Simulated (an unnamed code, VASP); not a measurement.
# Au2ZnCl4: results and run times by method

The system is a crystal of composition Au2ZnCl4. A relaxation of cell and atoms at the r²SCAN+rVV10 level (7 atoms, 6×6×6 k mesh) needed 37 s in the unnamed code, on 4 threads of an Arm Neoverse V2.

Starting cell: 7 atoms, space group I4/mmm, edges of 5.783 Å, angles of 108.8°, 108.8° and 110.9°, 21.25 Å³ per atom. Relaxation of cell and atoms, run with the unnamed code. Further output: fields on a grid. Settings: plane waves to 500 eV with PAW; a 6×6×6 k mesh; no spin polarisation. r²SCAN+rVV10 took 37 s on 4 threads of an Arm Neoverse V2. Result: relaxed volume 21.83 Å³/atom, no gap.

The cell is the same as at the start above. Single point with forces and stress, run with VASP 6.6.1. Settings: plane waves to 500 eV with PAW (Au, Cl, Zn); a 4×4×4 k mesh; no spin polarisation; PBEsol. Result: no gap, pressure 0.0 GPa, largest force 0.022 eV/Å.

The r²SCAN+rVV10 run was launched with `dft run input.yaml --threads 4 --pin off --max-ram 4608MiB --backend cpu --events-out ev --progress --plain --runs-dir out`.

Times are wall-clock times, each measured once on a host shared with other jobs, which makes it rough. The unnamed code was a development build of December 2026, and later builds may differ in speed. The results hold for the settings shown, and need not be converged.
